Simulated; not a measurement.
# Timings for RuCo3: PBE and r²SCAN

The system is a crystal of composition RuCo3. A relaxation of cell and atoms at the r²SCAN level (8 atoms, 12×12×10 k mesh) finished in 15 min, on 4 threads of an Intel Xeon Platinum 8259CL (Cascade Lake).

Starting cell: 8 atoms, space group P6_3/mmc, edges of 5.111, 5.111 and 4.078 Å, angles of 90°, 90° and 120°, 11.53 Å³ per atom. Relaxations of cell and atoms, computed with an electronic-structure code. Further output: populations. Settings: a 12×12×10 k mesh; spin-polarised.

| Method | Basis | Relaxed volume (Å³/atom) | Gap (eV) | Net moment (μB) | Wall time | Hardware | Notes |
| --- | --- | --- | --- | --- | --- | --- | --- |
| PBE | PAW, 420 eV | 11.42 | none | 7.11 | 3.7 min | 4 threads, Arm Neoverse V1 |  |
| r²SCAN | PAW, 500 eV | 11.63 | none | 13.01 | 15 min | 4 threads, Intel Xeon Platinum 8259CL (Cascade Lake) | also fields on a grid |

No cost ratio is given, since the runs differ in hardware and settings.

The r²SCAN run was launched with `dft run input.yaml --threads 4 --pin off --max-ram 10240MiB --backend cpu --events-out ev --progress --plain --runs-dir out`.

Times are wall-clock times, each measured once on a host shared with other jobs, which makes it rough. The program was a development build of December 2026, and later builds may differ in speed. With spin, its times can include a search for a lower state. Some runs may not have reached the lowest state. The results hold for the settings shown, and need not be converged.
